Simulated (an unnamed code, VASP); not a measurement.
# The cost of calculations on Li31MgH31

The system is a supercell of composition Li31MgH31 with a charge of +1 per cell. A run at the HSE06 level (63 atoms, 1×1×1 shifted k mesh) needed 51 s in the unnamed code, on 8 threads of an Intel Xeon Platinum 8259CL (Cascade Lake).

Cell: 63 atoms, edges of 7.960 Å, angles of 90°, 8.01 Å³ per atom. Single points with forces, populations and analysis of states, computed with the unnamed code. Settings: a 1×1×1 shifted k mesh; spin-polarised; symmetry off. Each run used 8 threads of an Intel Xeon Platinum 8259CL (Cascade Lake).

| Method | Basis | Gap (eV) | Largest force (eV/Å) | Net moment (μB) | Wall time | Notes |
| --- | --- | --- | --- | --- | --- | --- |
| r²SCAN | PAW, 500 eV | 1.57 | 0.083 | 1.00 | 28 s |  |
| HSE06 | PAW, 420 eV | – | 0.052 | – | 51 s | also fields on a grid |

No ratio is drawn from the two times, since the runs differ in settings. At one k point in this cell, the results of HSE06 may be off.

Cell: 63 atoms, edges of 7.960 Å, angles of 90°, 8.01 Å³ per atom. Its atoms' positions may differ from those above. Single points with forces, stress and populations, run with VASP 6.6.1. Settings: a 1×1×1 shifted k mesh; spin-polarised; symmetry off. Each run used 1 MPI rank on an AMD EPYC (Zen 5).

| Method | Basis | Largest force (eV/Å) | Net moment (μB) | Notes |
| --- | --- | --- | --- | --- |
| RPBE | PAW (H, Li_sv, Mg), 650 eV | 1.000 | 1.00 |  |
| r²SCAN | PAW (H, Li_sv, Mg), 720 eV | 1.031 | 1.00 | also fields on a grid |

The forces show that the atoms are well away from equilibrium.

The HSE06 run was launched with `dft run in.yaml --threads 8 --pin off --max-ram 13300MiB --runs-dir r --events-out ev --progress --plain`.

Times are wall-clock times, each measured once on a shared host, where other jobs can slow it. The times of the unnamed code are those of a development build of December 2026. With spin, its times can include a search for a lower state. Gaps lie between the cell's highest filled and lowest empty level on the k mesh. The 1×1×1 mesh is coarse, and a denser one would cost more. The results hold for the settings shown, and need not be converged.
